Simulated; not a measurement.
Timings for C5H5Cl2FTi: LDA, CCSD(T) and more

C5H5Cl2FTi (SMILES [F][Ti]1234([Cl])([Cl])[CH]5[CH]1[CH]2[CH]3[CH]54) has 14 atoms, and is taken here as neutral and with spin multiplicity 1. A run at the CCSD(T)/def2-TZVPP level (404 basis functions) took 29 s, on one NVIDIA H100 GPU and 2 threads of an AMD EPYC 7R13 (Zen 3).

Neighbour distances include: Ti–Cl 2.22 Å, Ti–F 1.76 Å, Ti–C 2.34 to 2.36 Å, C–C 1.41 Å. Single points, computed with an electronic-structure code. Hardware for each run: one NVIDIA H100 GPU and 2 threads of an AMD EPYC 7R13 (Zen 3).

Method     Basis                       Energy (hartree)  Correlation energy (hartree)  HOMO–LUMO gap (eV)  Dipole (D)  Wall time  Notes
LDA        def2-TZVPP (404 functions)  −2056.24813       –                             2.95                –           5.5 s
BLYP-D4    def2-TZVPP (404 functions)  −2063.60500       –                             2.95                –           10 s
B97M-V     def2-TZVPP (404 functions)  −2063.17590       –                             3.37                –           9.0 s
r²SCAN-D4  def2-TZVPP (404 functions)  −2063.41686       –                             3.30                4.06        9.0 s      also forces
HSE06-D4   def2-TZVPP (404 functions)  −2062.77768       –                             4.28                –           13 s
LC-ωPBE    def2-TZVPP (404 functions)  −2062.99576       –                             9.68                –           9.0 s
PBE0-D4    def2-TZVPP (404 functions)  −2062.81720       –                             5.05                –           11 s
B2PLYP     def2-TZVPP (404 functions)  −2062.99393       –                             –                   –           8.0 s      21 frozen orbitals
MP2        def2-QZVPP (725 functions)  −2061.53726       −2.04436                      –                   –           21 s       21 frozen orbitals
RPA@PBE    def2-TZVPP (404 functions)  −2062.23397       −2.94242                      –                   –           17 s       21 frozen orbitals
CCSD(T)    def2-TZVPP (404 functions)  −2061.46042       −2.01976                      –                   –           29 s       21 frozen orbitals

No ratio to LDA/def2-TZVPP is drawn for the higher levels, because of different settings or a GPU on a shared host. A busy host probably lengthened several of these runs.

The CCSD(T)/def2-TZVPP run was launched with:
    dft run in.yaml --threads 2 --pin off --events-out ev --progress --plain --max-ram 32768MiB --backend cuda --devices 0, --max-vram 18GiB

Each time is the wall time of a single run on a shared host, where other jobs can slow it. Other jobs may have used the GPU too. The program was a development build of December 2026, and later builds may differ in speed. Unless noted, its times include a search for a lower state from other starts. Results belong to these settings; their convergence is not shown here.
